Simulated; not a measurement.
# SiSbH3Cl: results and run times by method

SiSbH3Cl has 6 atoms, and is taken here with a charge of +1 and with spin multiplicity 1. A run at the LC-ωPBE/def2-TZVPP level (176 basis functions) took 2.1 s, on 4 threads of an Arm Neoverse V1. Every run below took under ten seconds.

Neighbour distances: Sb–Cl 2.42 Å, Si–Sb 2.56 Å, Si–H 1.41 to 1.59 Å. The geometry need not be a minimum. Single point with forces, computed with an electronic-structure code. Settings: def2-TZVPP (176 functions); core potential. LC-ωPBE took 2.1 s on 4 threads of an Arm Neoverse V1. Result: energy −991.28308 hartree.

Another geometry was used too. Neighbour distances: Sb–Cl 2.17 Å, Si–Sb 2.37 Å, Si–H 1.37 Å. The geometry need not be a minimum. Single point with forces, computed with an electronic-structure code. Settings: STO-3G (48 functions); scalar-relativistic. PBE0-DH (28 frozen orbitals) took 2.4 s on 4 threads of an Arm Neoverse V1. Result: energy −7110.24252 hartree.

The LC-ωPBE/def2-TZVPP run was launched with `dft run in.yaml --threads 4 --pin off --events-out ev --progress --plain --max-ram 10444MiB`.

Each time is the wall time of a single run on a host shared with other jobs, which makes it rough. The times of the program are those of a development build of December 2026. Unless noted, its times include a search for a lower state from other starts. Results belong to these settings; their convergence is not shown here.
